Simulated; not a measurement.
# How long does HSE06 take for Ga32As32?

The system is a supercell of composition Ga32As32. A run at the HSE06 level (64 atoms, 1×1×1 shifted k mesh) finished in 40 s, on one NVIDIA GB200 GPU and 8 threads of an Arm Neoverse V2.

Cell: 64 atoms, edges of 11.320 Å, angles of 90°, 22.67 Å³ per atom. Single point with forces, populations and analysis of states, computed with an electronic-structure code. Settings: plane waves to 420 eV with PAW; a 1×1×1 shifted k mesh; no spin polarisation; symmetry off. HSE06 took 40 s on one NVIDIA GB200 GPU and 8 threads of an Arm Neoverse V2. Result: largest force 0.198 eV/Å.

At one k point in this cell, the results of HSE06 may be off.

Starting cell: 64 atoms, edges of 11.320 Å, angles of 90°, 22.67 Å³ per atom. Its atoms' positions may differ from those above. Relaxation of the atoms, run with an electronic-structure code. Further output: populations. Settings: plane waves to 420 eV with PAW; a 1×1×1 shifted k mesh; no spin polarisation; symmetry off. PBEsol took 5.4 s on one NVIDIA GB200 GPU and 8 threads of an Arm Neoverse V2. Result: gap 0.20 eV.

The HSE06 run was launched with `dft run in.yaml --threads 8 --pin off --max-ram 118750MiB --runs-dir r --events-out ev --progress --plain --backend cuda --devices 0, --max-vram 170GiB`.

Times are wall-clock times, each measured once on a shared host, where other jobs can slow it. Other jobs may have used the GPU too. The times of the program are those of a development build of December 2026. Gaps lie between the cell's highest filled and lowest empty level on the k mesh. The results hold for the settings shown, and need not be converged.
